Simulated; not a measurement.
The cost of calculations on C4H4FN

C4H4FN has 10 atoms, and is taken here with a charge of −1 and with spin multiplicity 2. A run at the B3LYP5/STO-3G level (34 basis functions) needed 2.0 s, on 4 threads of an AMD EPYC 7B13 (Zen 3). Every run below took under ten seconds.

Neighbour distances include: C–F 1.32 Å, C–N 1.35 to 1.37 Å, C–C 1.36 to 1.42 Å, N–H 1.00 Å. Single points with forces, computed with an electronic-structure code. Settings: STO-3G (34 functions). Each run used 4 threads of an AMD EPYC 7B13 (Zen 3).

Method  Energy (hartree)  Wall time  Notes
B3LYP5  −304.88233        2.0 s      restricted open-shell
B97     −304.99759        6.0 s      unrestricted

No cost ratio is given, since the runs differ in settings.

The B3LYP5 run was launched with:
    dft run in.yaml --threads 4 --pin off --events-out ev --progress --plain --max-ram 10444MiB

Each time is the wall time of a single run on a shared host, where other jobs can slow it. The program was a development build of December 2026, and later builds may differ in speed. Unless noted, its times include a search for a lower state from other starts. The results hold for the settings shown, and need not be converged.
